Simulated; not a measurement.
# How long does r²SCAN take for CH9AlNSi?

CH9AlNSi (SMILES C[NH2+][AlH][SiH3]) has 13 atoms, and is taken here with a charge of +1 and with spin multiplicity 1. A run at the r²SCAN-D4/def2-SVP level (109 basis functions) needed 1.6 s, on 2 threads of an Intel Xeon 6975P-C (Granite Rapids). Every run below took under ten seconds.

Neighbour distances include: Al–Si 2.42 Å, Al–N 2.05 Å, C–N 1.48 Å, Si–H 1.47 to 1.48 Å. Single points, computed with an electronic-structure code. Each one ran with 2 threads of an Intel Xeon 6975P-C (Granite Rapids).

| Method | Basis | Energy (hartree) | HOMO–LUMO gap (eV) | Wall time | Notes |
| --- | --- | --- | --- | --- | --- |
| r²SCAN-D4 | def2-SVP (109 functions) | −629.59627 | 4.52 | 1.6 s | no search from other starts |
| HF | STO-3G (37 functions) | −620.91152 | – | 0.16 s |  |

No ratio is drawn from the two times, since the runs differ in settings.

The r²SCAN-D4/def2-SVP run was launched with `dft run input.yaml --threads 2 --pin off --max-ram 4350MiB --events-out events.jsonl --progress --plain --runs-dir runs`.

Each time is the wall time of a single run on a host shared with other jobs, which makes it rough. The times of the program are those of a development build of December 2026. Unless noted, its times include a search for a lower state from other starts. The results hold for the settings shown, and need not be converged.
